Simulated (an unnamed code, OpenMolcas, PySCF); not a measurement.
# CH5FGeO at 17 levels of theory: results, times and hardware

CH5FGeO (SMILES [CH3][GeH]([OH])[F]) has 9 atoms, and is taken here as neutral and with spin multiplicity 1. A run at the CCSD(T)/def2-TZVPP level (211 basis functions) took 1.8 min in the unnamed code, on 4 threads of an Arm Neoverse V1.

Neighbour distances include: Ge–F 1.74 Å, Ge–O 1.77 Å, Ge–C 1.92 Å, Ge–H 1.54 Å. Single points, computed with the unnamed code.

| Method | Basis | Energy (hartree) | Correlation energy (hartree) | HOMO–LUMO gap (eV) | Dipole (D) | Wall time | Hardware | Notes |
| --- | --- | --- | --- | --- | --- | --- | --- | --- |
| BLYP-D4 | def2-TZVPP (211 functions) | −2293.37872 | – | 6.91 | – | 1.5 s | 4 threads, Arm Neoverse V1 |  |
| revPBE-D4 | def2-TZVPP (211 functions) | −2293.13873 | – | 7.05 | – | 1.4 s | 4 threads, Arm Neoverse V1 |  |
| B97M-V | def2-TZVPP (211 functions) | −2292.91330 | – | 7.78 | – | 7.5 s | 4 threads, Arm Neoverse V1 |  |
| r²SCAN-D4 | def2-TZVPP (211 functions) | −2293.24942 | – | 7.95 | 1.83 | 3.7 s | 4 threads, Arm Neoverse V1 | also forces |
| HF | cc-pVDZ (94 functions) | −2290.49448 | – | 16.97 | – | 3.9 s | 1 thread, Intel Xeon 6975P-C (Granite Rapids) |  |
| BHLYP-D4 | def2-TZVPP (211 functions) | −2293.24621 | – | 11.73 | – | 2.3 s | 4 threads, Arm Neoverse V1 |  |
| HSE06-D4 | def2-TZVPP (211 functions) | −2292.86454 | – | 8.79 | – | 2.4 s | 4 threads, Arm Neoverse V1 |  |
| PBE0-D4 | def2-TZVPP (211 functions) | −2292.87431 | – | 9.57 | – | 2.2 s | 4 threads, Arm Neoverse V1 |  |
| B2PLYP | def2-TZVPP (211 functions) | −2292.85353 | – | – | – | 3.9 s | 4 threads, Arm Neoverse V1 | 12 frozen orbitals |
| MP2 | def2-QZVPP (410 functions) | −2291.92596 | −1.24727 | – | – | 16 s | 4 threads, Arm Neoverse V1 | 12 frozen orbitals |
| RPA@PBE | def2-TZVPP (211 functions) | −2292.00228 | −1.44159 | – | – | 3.6 s | 4 threads, Arm Neoverse V1 | 12 frozen orbitals |
| FIC-NEVPT4(SD)(4,4) | 6-31G (66 functions) | −2290.67364 | – | – | – | 7.2 s | 1 thread, Intel Xeon 6975P-C (Granite Rapids) |  |
| CCSD(T) | def2-TZVPP (211 functions) | −2291.60257 | −0.97670 | – | – | 1.8 min | 4 threads, Arm Neoverse V1 | 12 frozen orbitals |

On like hardware and at like settings, B2PLYP/def2-TZVPP took about 2.6 times as long as BLYP-D4/def2-TZVPP, RPA@PBE/def2-TZVPP about 2.4 times and CCSD(T)/def2-TZVPP about 72 times. No ratio to BLYP-D4/def2-TZVPP is drawn for r²SCAN-D4/def2-TZVPP, MP2/def2-QZVPP or FIC-NEVPT4(SD)(4,4)/6-31G, since the runs differ in hardware or settings.

The geometry is the same as above. Single points, run with OpenMolcas 26.06. Settings: cc-pVDZ (94 functions). Each run used 1 thread of an Intel Xeon Platinum 8259CL (Cascade Lake).

| Method | Energy (hartree) | Correlation energy (hartree) | HOMO–LUMO gap (eV) | Dipole (D) | Notes |
| --- | --- | --- | --- | --- | --- |
| PBE | −2292.66748 | – | 7.10 | 1.67 | also forces |
| r²SCAN | −2293.11029 | – | 8.06 | 1.79 | also forces |
| HF | −2290.49448 | – | 16.97 | 2.16 | also forces |
| B3LYP | −2293.26785 | – | 9.17 | 1.81 | also forces |
| B2PLYP | −2292.62722 | – | – | – | 12 frozen orbitals |
| MP2 | −2291.13356 | −0.63908 | – | – | 12 frozen orbitals |

The geometry is the same as above. Single points with forces, run with PySCF 2.14.0. Each one ran with 1 thread of an Intel Xeon at 2.7 GHz.

| Method | Basis | Energy (hartree) | Correlation energy (hartree) | HOMO–LUMO gap (eV) | Dipole (D) | Notes |
| --- | --- | --- | --- | --- | --- | --- |
| PBE | cc-pVTZ (203 functions) | −2292.83220 | – | 7.02 | 1.73 |  |
| HF | def2-SVP (99 functions) | −2290.08575 | – | 16.92 | 2.13 |  |
| PBE0 | def2-SVP (99 functions) | −2292.33664 | – | 9.91 | 1.83 |  |
| MP2 | def2-SVP (99 functions) | −2290.83614 | −0.75039 | – | – | 12 frozen orbitals |

The CCSD(T)/def2-TZVPP run was launched with `dft run in.yaml --threads 4 --pin off --events-out ev --progress --plain --max-ram 10444MiB`.

Times are wall-clock times, each measured once on a host shared with other jobs, which makes it rough. The unnamed code was a development build of December 2026, and later builds may differ in speed. Unless noted, its times include a search for a lower state from other starts. Results belong to these settings; their convergence is not shown here.
